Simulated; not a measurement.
PbTe2: results and run times by method

PbTe2 has 3 atoms, and is taken here with a charge of +1 and with spin multiplicity 4, which need not be its ground state. A run at the CCSD(T)/def2-SVP level (78 basis functions) finished in 14 s, on 4 threads of an Arm Neoverse V2, building on an earlier run. Every run below took under a minute.

Neighbour distances: Pb–Te 3.31 Å, Te–Te 2.58 Å. Single points, computed with an electronic-structure code. Settings: unrestricted; no search from other starts; core potential; started from an earlier run. Each run used 4 threads of an Arm Neoverse V2.

Method     Basis                      Energy (hartree)  Correlation energy (hartree)  Wall time  Notes
PBE-D4     def2-TZVP (150 functions)  −728.73929        –                             2.3 s
revPBE-D4  def2-TZVP (150 functions)  −728.89650        –                             2.5 s
r²SCAN-D4  def2-TZVP (150 functions)  −729.01043        –                             6.5 s
LC-ωPBE    def2-TZVP (150 functions)  −728.77585        –                             8.0 s
PBE0-D4    def2-TZVP (150 functions)  −728.73488        –                             3.6 s
ωB97M-V    def2-TZVP (150 functions)  −728.57059        –                             35 s
PBE-QIDH   def2-TZVP (150 functions)  −728.17060        –                             8.5 s      12 frozen orbitals
MP2        def2-TZVP (150 functions)  −726.91293        −1.24670                      9.5 s      12 frozen orbitals
RPA@PBE    def2-TZVP (150 functions)  −727.19220        −1.57284                      5.5 s      12 frozen orbitals
CCSD(T)    def2-SVP (78 functions)    −725.95233        −0.31482                      14 s       12 frozen orbitals

No ratio to PBE-D4/def2-TZVP is drawn for the higher levels, because of different settings or a start from an earlier run.

The CCSD(T)/def2-SVP run was launched with:
    dft run in.yaml --threads 4 --pin off --events-out ev --progress --plain --max-ram 3916MiB

Times are wall-clock times, each measured once on a host shared with other jobs, which makes it rough. The program was a development build of December 2026, and later builds may differ in speed. The results hold for the settings shown, and need not be converged.
